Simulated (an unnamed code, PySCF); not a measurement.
# The cost of calculations on C3H11NO2Si

C3H11NO2Si (SMILES CCO[SiH](N)OC) has 18 atoms, and is taken here as neutral and with spin multiplicity 1.

Neighbour distances include: Si–O 1.62 to 1.63 Å, Si–N 1.72 Å, C–O 1.40 Å, C–C 1.52 Å. Single points, computed with the unnamed code. Each one ran with 4 threads of an Arm Neoverse V1.

| Method | Basis | Energy (hartree) | Wall time | Notes |
| --- | --- | --- | --- | --- |
| r²SCAN-D4 | def2-SVP (157 functions) | −615.18430 | 2.3 s | no search from other starts |
| HF | STO-3G (50 functions) | −605.71626 | 0.22 s |  |

No cost ratio is given, since the runs differ in settings.

Another geometry was used too. Neighbour distances include: Si–O 1.62 Å, Si–N 1.72 Å, C–O 1.39 to 1.40 Å, C–C 1.52 Å. NMR calculation with field gradients, run with PySCF 2.14.0 (with in-house routines). Settings: 6-31G (89 functions); density fitting; WP04. Result: mean C shielding 148.0 ppm, mean H shielding 30.68 ppm, HOMO–LUMO gap 7.86 eV.

The r²SCAN-D4/def2-SVP run was launched with `dft run input.yaml --threads 4 --pin off --max-ram 7830MiB --events-out events.jsonl --progress --plain --runs-dir runs`.

Times are wall-clock times, each measured once on a host shared with other jobs, which makes it rough. The times of the unnamed code are those of a development build of December 2026. Unless noted, its times include a search for a lower state from other starts. The results hold for the settings shown, and need not be converged.
